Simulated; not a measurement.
# How long does CCSD(T) take for C4H5Cl3?

C4H5Cl3 (SMILES ClCC=C(Cl)CCl) has 12 atoms, and is taken here as neutral and with spin multiplicity 1. A run at the CCSD(T)/def2-SVP level (135 basis functions) took 16 s, on 4 threads of an Arm Neoverse V2. Every run below took under a minute.

Neighbour distances: C–Cl 1.74 to 1.83 Å, C–C 1.35 to 1.50 Å, C–H 1.10 to 1.11 Å. Single points, run with an electronic-structure code. Hardware for each run: 4 threads of an Arm Neoverse V2.

| Method | Basis | Energy (hartree) | Correlation energy (hartree) | Wall time | Notes |
| --- | --- | --- | --- | --- | --- |
| MP2 | def2-TZVPP (320 functions) | −1534.17588 | −1.23116 | 8.4 s | 19 frozen orbitals |
| CCSD(T) | def2-SVP (135 functions) | −1533.34756 | −1.05052 | 16 s | 19 frozen orbitals |

No cost ratio is given, since the runs differ in settings.

Another geometry was used too. Neighbour distances: C–Cl 1.73 to 1.80 Å, C–C 1.33 to 1.49 Å, C–H 1.08 to 1.09 Å. Single point, run with an electronic-structure code. Settings: def2-SVP (135 functions); no search from other starts. r²SCAN-D4 took 1.8 s on 4 threads of an Arm Neoverse V2. Result: energy −1535.28351 hartree.

The CCSD(T)/def2-SVP run was launched with `dft run input.yaml --threads 4 --pin off --max-ram 7830MiB --events-out events.jsonl --progress --plain --runs-dir runs`.

Each time is the wall time of a single run on a shared host, where other jobs can slow it. The times of the program are those of a development build of December 2026. Unless noted, its times include a search for a lower state from other starts. The results hold for the settings shown, and need not be converged.
